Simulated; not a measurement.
# Timings for FeGa2Se4: PBE, r²SCAN and more

The system is a crystal of composition FeGa2Se4. A run at the r²SCAN level (7 atoms, 6×6×6 k mesh) needed 3.3 min, on 2 threads of an Intel Xeon at 2.7 GHz.

Cell: 7 atoms, space group P-42m, edges of 5.517, 5.517 and 5.745 Å, angles of 90°, 24.98 Å³ per atom. Single points with forces, stress and populations, run with an electronic-structure code. Settings: spin-polarised.

| Method | Basis | k mesh | Gap (eV) | Pressure (GPa) | Largest force (eV/Å) | Net moment (μB) | Wall time | Hardware | Notes |
| --- | --- | --- | --- | --- | --- | --- | --- | --- | --- |
| PBE | PAW, 420 eV | 4×4×4 | none | −0.1 | 0.051 | 4.00 | 76 s | 1 thread, Arm Neoverse V1 |  |
| PBEsol | PAW, 500 eV | 6×6×6 | none | −3.0 | 0.086 | 4.00 | 2.4 min | 2 threads, Intel Xeon at 2.7 GHz | also Bader charges and fields on a grid |
| r²SCAN | PAW, 500 eV | 6×6×6 | none | −1.8 | 0.383 | 4.00 | 3.3 min | 2 threads, Intel Xeon at 2.7 GHz | also Bader charges and fields on a grid |

No ratio to PBE is drawn for r²SCAN, since the runs differ in hardware and settings.

The r²SCAN run was launched with `dft run input.yaml --threads 2 --pin off --max-ram 4096MiB --backend cpu --events-out ev --progress --plain --runs-dir out`.

Each time is the wall time of a single run on a host shared with other jobs, which makes it rough. The program was a development build of December 2026, and later builds may differ in speed. With spin, its times can include a search for a lower state. Results belong to these settings; their convergence is not shown here.
